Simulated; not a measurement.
# How long does B3LYP take for Ge3Se3?

Ge3Se3 has 6 atoms, and is taken here as neutral and with spin multiplicity 5, which need not be its ground state. A run at the B3LYP-D4/def2-TZVP level (288 basis functions) needed 36 s, on 4 threads of an Arm Neoverse V2, building on an earlier run.

Neighbour distances: Ge–Se 2.33 to 2.64 Å, Ge–Ge 2.95 Å. Single points, computed with an electronic-structure code. Settings: unrestricted; no search from other starts. Hardware for each run: 4 threads of an Arm Neoverse V2.
- PBE-D4 (def2-TZVP, 288 functions; started from an earlier run): 16 s; energy −13433.76425 hartree
- r²SCAN-D4 (def2-TZVP, 288 functions; started from an earlier run): 35 s; energy −13435.69623 hartree
- HF (STO-3G, 108 functions): 3.3 s; energy −13275.99761 hartree
- B3LYP-D4 (def2-TZVP, 288 functions; started from an earlier run): 36 s; energy −13436.00139 hartree
- PBE0-D4 (def2-TZVP, 288 functions; started from an earlier run): 38 s; energy −13434.13131 hartree
- ωB97X-V (def2-TZVP, 288 functions; started from an earlier run): 89 s; energy −13434.47036 hartree

No ratio to PBE-D4/def2-TZVP is drawn for the higher levels, because of a start from an earlier run.

The B3LYP-D4/def2-TZVP run was launched with `dft run in.yaml --threads 4 --pin off --events-out ev --progress --plain --max-ram 8704MiB`.

Each time is the wall time of a single run on a shared host, where other jobs can slow it. The program was a development build of December 2026, and later builds may differ in speed. The results hold for the settings shown, and need not be converged.
